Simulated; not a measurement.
# The cost of calculations on TaSi23HO48

The system is a supercell of composition TaSi23HO48 with a charge of +1 per cell. A run at the HSE06 level (73 atoms, 1×1×1 shifted k mesh) took 22 s, on one NVIDIA GB200 GPU and 8 threads of an Arm Neoverse V2.

Cell: 73 atoms, edges of 9.902, 9.902 and 10.886 Å, angles of 90°, 90° and 120°, 12.66 Å³ per atom. Single points with forces, populations and analysis of states, run with an electronic-structure code. Settings: a 1×1×1 shifted k mesh; spin-polarised; symmetry off. Each run used one NVIDIA GB200 GPU and 8 threads of an Arm Neoverse V2.

| Method | Basis | Gap (eV) | Largest force (eV/Å) | Net moment (μB) | Wall time |
| --- | --- | --- | --- | --- | --- |
| r²SCAN | PAW, 500 eV | 4.02 | 0.225 | 1.00 | 5.9 s |
| HSE06 | PAW, 420 eV | 5.09 | 0.304 | 1.00 | 22 s |

No ratio is drawn from the two times, since the runs differ in settings.

The HSE06 run was launched with `dft run in.yaml --threads 8 --pin off --max-ram 118750MiB --runs-dir r --events-out ev --progress --plain --backend cuda --devices 0, --max-vram 170GiB`.

Times are wall-clock times, each measured once on a host shared with other jobs, which makes it rough. Other jobs may have used the GPU too. The program was a development build of December 2026, and later builds may differ in speed. With spin, its times can include a search for a lower state. Gaps lie between the cell's highest filled and lowest empty level on the k mesh. The 1×1×1 mesh is coarse, and a denser one would cost more. The results hold for the settings shown, and need not be converged.
